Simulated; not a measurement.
# The cost of calculations on C2H2F2Te

C2H2F2Te (SMILES FC(F)=C[TeH]) has 7 atoms, and is taken here as neutral and with spin multiplicity 1. A run at the MP2/def2-TZVPP level (202 basis functions) took 24 s, on 1 thread of an AMD EPYC (Zen 3). Every run below took under a minute.

Neighbour distances include: C–Te 2.14 Å, C–F 1.33 to 1.34 Å, C–C 1.34 Å, Te–H 1.69 Å. Single points, run with an electronic-structure code. Settings: core potential. Hardware for each run: 1 thread of an AMD EPYC (Zen 3).

| Method | Basis | Energy (hartree) | Correlation energy (hartree) | HOMO–LUMO gap (eV) | Dipole (D) | Wall time | Notes |
| --- | --- | --- | --- | --- | --- | --- | --- |
| PBE0 | def2-TZVPD (231 functions) | −544.92865 | – | 5.28 | 1.11 | 39 s | also forces |
| MP2 | def2-TZVPP (202 functions) | −544.11921 | −1.27436 | – | – | 24 s | 8 frozen orbitals |
| CCSD(T) | def2-SVP (92 functions) | −543.29199 | −0.79916 | – | – | 40 s | 8 frozen orbitals |

No ratio to PBE0/def2-TZVPD is drawn for MP2/def2-TZVPP or CCSD(T)/def2-SVP, since the runs differ in settings.

Another geometry was used too. Neighbour distances include: C–Te 2.10 Å, C–F 1.33 to 1.34 Å, C–C 1.31 Å, Te–H 1.64 Å. Single point, computed with an electronic-structure code. Settings: def2-SVP (92 functions); no search from other starts; core potential. r²SCAN-D4 took 6.9 s on 1 thread of an AMD EPYC (Zen 3). Result: energy −544.83036 hartree.

The MP2/def2-TZVPP run was launched with `dft run input.yaml --threads 1 --pin off --max-ram 2610MiB --events-out events.jsonl --progress --plain --runs-dir runs`.

Times are wall-clock times, each measured once on a host shared with other jobs, which makes it rough. The times of the program are those of a development build of December 2026. Unless noted, its times include a search for a lower state from other starts. Results belong to these settings; their convergence is not shown here.
